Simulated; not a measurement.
How long does B3LYP take for CH4OS2Si?

CH4OS2Si (SMILES SC1(S)O[SiH2]1) has 9 atoms, and is taken here as neutral and with spin multiplicity 1. A geometry optimisation at the B3LYP-D4/def2-SVP level (102 basis functions) finished in 41 s, on 2 threads of an Intel Xeon Platinum 8581C (Emerald Rapids). Every run below took under a minute.

Neighbour distances at the start include: C–S 1.68 to 1.69 Å, Si–O 1.70 Å, Si–C 1.83 Å, C–O 1.41 Å. Geometry optimisation, run with an electronic-structure code. Settings: def2-SVP (102 functions). B3LYP-D4 took 41 s on 2 threads of an Intel Xeon Platinum 8581C (Emerald Rapids). Result: energy −1201.21196 hartree, dipole 2.02 D.

Neighbour distances at the start include: C–S 1.81 to 1.82 Å, Si–O 1.73 Å, Si–C 1.86 Å, C–O 1.44 Å. Geometry optimisation, computed with an electronic-structure code. Settings: def2-SVP (102 functions). HF took 45 s on 1 thread of an Intel Xeon Platinum 8259CL (Cascade Lake). Result: energy −1198.57050 hartree, dipole 2.71 D.

The B3LYP-D4 run was launched with:
    dft run input.yaml --threads 2 --pin off --max-ram 3072MiB --backend cpu --events-out ev --progress --plain --runs-dir out

Times are wall-clock times, each measured once on a shared host, where other jobs can slow it. The program was a development build of December 2026, and later builds may differ in speed. Unless noted, its times include a search for a lower state from other starts. The results hold for the settings shown, and need not be converged.
